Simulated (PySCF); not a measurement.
# The cost of calculations on C5H5F3O2

C5H5F3O2 (SMILES C=C(OC(C)=O)C(F)(F)F) has 15 atoms, and is taken here as neutral and with spin multiplicity 1. An NMR calculation at the PBE0/pcSseg-1 level (195 basis functions) finished in 42 s in PySCF, on 1 thread of an Intel Xeon Platinum 8259CL (Cascade Lake).

Neighbour distances: C–F 1.34 Å, C–O 1.20 to 1.37 Å, C–C 1.32 to 1.52 Å, C–H 1.07 to 1.09 Å. NMR calculations, run with PySCF 2.14.0 (with in-house routines). Settings: pcSseg-1 (195 functions); density fitting. Each run used 1 thread of an Intel Xeon Platinum 8259CL (Cascade Lake).

| Method | Mean C shielding (ppm) | Mean H shielding (ppm) | HOMO–LUMO gap (eV) | Wall time |
| --- | --- | --- | --- | --- |
| CAM-B3LYP | 64.5 | 27.81 | 9.75 | 56 s |
| PBE0 | 68.9 | 27.73 | 7.20 | 42 s |

Times are wall-clock times, each measured once on a shared host, where other jobs can slow it. The results hold for the settings shown, and need not be converged.
